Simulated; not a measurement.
# CH3O3Tc at 3 levels of theory: results, times and hardware

CH3O3Tc has 8 atoms, and is taken here with a charge of +1 and with spin multiplicity 2. A run at the PBE0-D4/def2-TZVP level (182 basis functions) took 9.5 s, on 4 threads of an Arm Neoverse V2, building on an earlier run. Every run below took under a minute.

Neighbour distances: Tc–O 1.68 Å, Tc–C 2.08 Å, C–H 1.10 Å. Single points, run with an electronic-structure code. Settings: def2-TZVP (182 functions); unrestricted; no search from other starts; core potential; started from an earlier run. Hardware for each run: 4 threads of an Arm Neoverse V2.
- PBE-D4: 4.9 s; energy −345.96531 hartree
- r²SCAN-D4: 24 s; energy −346.09811 hartree
- PBE0-D4: 9.5 s; energy −345.84436 hartree

No ratio to PBE-D4 is drawn for r²SCAN-D4 or PBE0-D4, because of a start from an earlier run.

The PBE0-D4 run was launched with `dft run in.yaml --threads 4 --pin off --events-out ev --progress --plain --max-ram 3916MiB`.

Times are wall-clock times, each measured once on a host shared with other jobs, which makes it rough. The times of the program are those of a development build of December 2026. Results belong to these settings; their convergence is not shown here.
